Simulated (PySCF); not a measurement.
C7H11BO2 at 2 levels of theory: results, times and hardware

C7H11BO2 (SMILES C#CB1OCC(CCC)O1) has 21 atoms, and is taken here as neutral and with spin multiplicity 1. An NMR calculation at the B3LYP/pcSseg-1 level (225 basis functions) needed 40 s in PySCF, on 1 thread of an Arm Neoverse V1. Every run below took under a minute.

Neighbour distances include: C–O 1.42 to 1.43 Å, B–O 1.36 Å, C–C 1.21 to 1.55 Å, B–C 1.53 Å. NMR calculations, run with PySCF 2.14.0 (with in-house routines). Settings: pcSseg-1 (225 functions); density fitting. Hardware for each run: 1 thread of an Arm Neoverse V1.

Method  Mean C shielding (ppm)  Mean H shielding (ppm)  HOMO–LUMO gap (eV)  Wall time  Notes
B3LYP   119.1                   29.32                   7.19                40 s
PBE0    124.7                   29.14                   7.51                42 s       continuum solvent, benzene

No ratio is drawn from the two times, since the runs differ in settings.

Times are wall-clock times, each measured once on a shared host, where other jobs can slow it. Results belong to these settings; their convergence is not shown here.
